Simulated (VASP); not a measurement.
# What PBE and HSE06 cost for PtAs2Se2

The system is an interface cell of composition PtAs2Se2. A run at the HSE06 level (5 atoms, 6×6×1 k mesh) finished in 26 min in VASP, with 1 MPI rank on an Intel Xeon.

Cell: 5 atoms, edges of 3.622, 3.622 and 22.220 Å, angles of 90°, 90° and 120°. Single points with forces and stress, computed with VASP 6.6.1. Settings: no spin polarisation.
- PBE (plane waves to 400 eV with PAW (As, Pt, Se); 12×12×1 mesh): 2.4 min with 1 MPI rank on an Intel Xeon (Emerald Rapids); gap 0.87 eV, largest force 0.485 eV/Å
- r²SCAN+rVV10 (plane waves to 440 eV with PAW (As, Pt, Se); 12×12×1 mesh): 12 min with 1 MPI rank on an Intel Xeon Platinum 8375C (Ice Lake); gap 1.00 eV, largest force 0.095 eV/Å
- HSE06 (plane waves to 400 eV with PAW (As, Pt, Se); 6×6×1 mesh): 26 min with 1 MPI rank on an Intel Xeon; gap 1.73 eV, largest force 0.312 eV/Å

No ratio to PBE is drawn for r²SCAN+rVV10 or HSE06, since the runs differ in hardware and settings. The times of r²SCAN+rVV10 and HSE06 include a first step with PBE, which took 2.2 min and 30 s.

Each step of the HSE06 run was launched with `mpirun -np 1 vasp_std > vasp.out`.

Each time is the wall time of a single run on a shared host, where other jobs can slow it. Gaps lie between the cell's highest filled and lowest empty level on the k mesh. The results hold for the settings shown, and need not be converged.
